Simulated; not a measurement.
# C2H4CuN2O2: results and run times by method

C2H4CuN2O2 has 11 atoms, and is taken here with a charge of +1 and with spin multiplicity 3, which need not be its ground state. A run at the CCSD(T)/def2-SVP level (135 basis functions) took 51 s, on 4 threads of an AMD EPYC 9R45 (Zen 5), building on an earlier run. Every run below took under a minute.

Neighbour distances: Cu–O 2.06 Å, Cu–C 1.95 Å, C–N 1.16 Å, O–H 0.97 Å. Single points, computed with an electronic-structure code. Settings: unrestricted; no search from other starts. Hardware for each run: 4 threads of an AMD EPYC 9R45 (Zen 5).

| Method | Basis | Energy (hartree) | Correlation energy (hartree) | Wall time | Notes |
| --- | --- | --- | --- | --- | --- |
| PBE-D4 | def2-TZVP (255 functions) | −1978.23206 | – | 2.6 s | started from an earlier run |
| PBE0-D4 | def2-TZVP (255 functions) | −1978.19650 | – | 11 s |  |
| CCSD(T) | def2-SVP (135 functions) | −1976.01509 | −1.22120 | 51 s | 15 frozen orbitals; started from an earlier run |

No ratio to PBE-D4/def2-TZVP is drawn for PBE0-D4/def2-TZVP or CCSD(T)/def2-SVP, since the runs differ in settings.

The CCSD(T)/def2-SVP run was launched with `dft run in.yaml --threads 4 --pin off --events-out ev --progress --plain --max-ram 4787MiB`.

Each time is the wall time of a single run on a host shared with other jobs, which makes it rough. The times of the program are those of a development build of December 2026. The results hold for the settings shown, and need not be converged.
